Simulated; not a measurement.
# How long does CCSD(T) take for Si3O3?

Si3O3 has 6 atoms, and is taken here with a charge of −1 and with spin multiplicity 2. A run at the CCSD(T)/def2-SVPD level (141 basis functions) needed 37 s, on 4 threads of an Intel Xeon at 2.8 GHz, building on an earlier run. Every run below took under a minute.

Neighbour distances: Si–Si 2.26 to 2.50 Å, Si–O 1.55 to 1.85 Å. Single points, run with an electronic-structure code. Settings: unrestricted; no search from other starts; started from an earlier run. Hardware for each run: 4 threads of an Intel Xeon at 2.8 GHz.
- PBE-D4 (def2-TZVPD, 249 functions; also forces): 4.2 s; energy −1093.76929 hartree
- r²SCAN-D4 (def2-TZVPD, 249 functions): 7.5 s; energy −1094.23018 hartree
- B3LYP-D4 (def2-TZVPD, 249 functions): 7.0 s; energy −1094.47672 hartree
- PBE0-D4 (def2-TZVPD, 249 functions): 7.5 s; energy −1093.80896 hartree
- ωB97M-V (def2-TZVPD, 249 functions): 18 s; energy −1094.30364 hartree
- CCSD(T) (def2-SVPD, 141 functions; 18 frozen orbitals): 37 s; energy −1091.92255 hartree, correlation energy −0.92430 hartree

No ratio to PBE-D4/def2-TZVPD is drawn for the higher levels, since the runs differ in settings.

The CCSD(T)/def2-SVPD run was launched with `dft run in.yaml --threads 4 --pin off --events-out ev --progress --plain --max-ram 4787MiB`.

Each time is the wall time of a single run on a host shared with other jobs, which makes it rough. The times of the program are those of a development build of December 2026. The results hold for the settings shown, and need not be converged.
